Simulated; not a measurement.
How long does PBE0 take for KBiP2Se6?

The system is a crystal of composition KBiP2Se6. A run at the PBE0 level (20 atoms, 4×2×2 k mesh) took 6.7 min, on 6 threads of an Intel Xeon 6975P-C (Granite Rapids). Every run below took under ten minutes.

Cell: 20 atoms, space group P2_1, edges of 7.019, 7.836 and 10.333 Å, angles of 90°, 91.7° and 90°, 28.40 Å³ per atom. Single points with forces, stress, DOS, Bader charges, populations and fields on a grid, computed with an electronic-structure code. Settings: no spin polarisation. Each run used 6 threads of an Intel Xeon 6975P-C (Granite Rapids).

Method  Basis                         k mesh  Gap (eV)  Pressure (GPa)  Largest force (eV/Å)  Wall time  Notes
r²SCAN  PAW (an earlier set), 500 eV  4×4×4   2.12      0.0             0.009                 3.6 min    also bands on a path
PBE0    PAW (an earlier set), 420 eV  4×2×2   3.25      −0.4            0.230                 6.7 min

No cost ratio is given, since the runs differ in settings.

Starting cell: 20 atoms, space group P2_1, edges of 6.918, 7.663 and 10.239 Å, angles of 90°, 91.5° and 90°, 27.13 Å³ per atom. Relaxation of cell and atoms, run with an electronic-structure code. Settings: plane waves to 500 eV with PAW (an earlier set); a 4×4×2 k mesh; no spin polarisation. r²SCAN took 6.4 min on 6 threads of an Intel Xeon 6975P-C (Granite Rapids). Result: relaxed volume 28.40 Å³/atom, gap 2.12 eV.

The PBE0 run was launched with:
    dft run input.yaml --threads 6 --pin off --max-ram 14336MiB --backend cpu --events-out ev --progress --plain --runs-dir out

Each time is the wall time of a single run on a shared host, where other jobs can slow it. The program was a development build of December 2026, and later builds may differ in speed. Gaps are read on the k mesh, which can miss the band edges. Results belong to these settings; their convergence is not shown here.
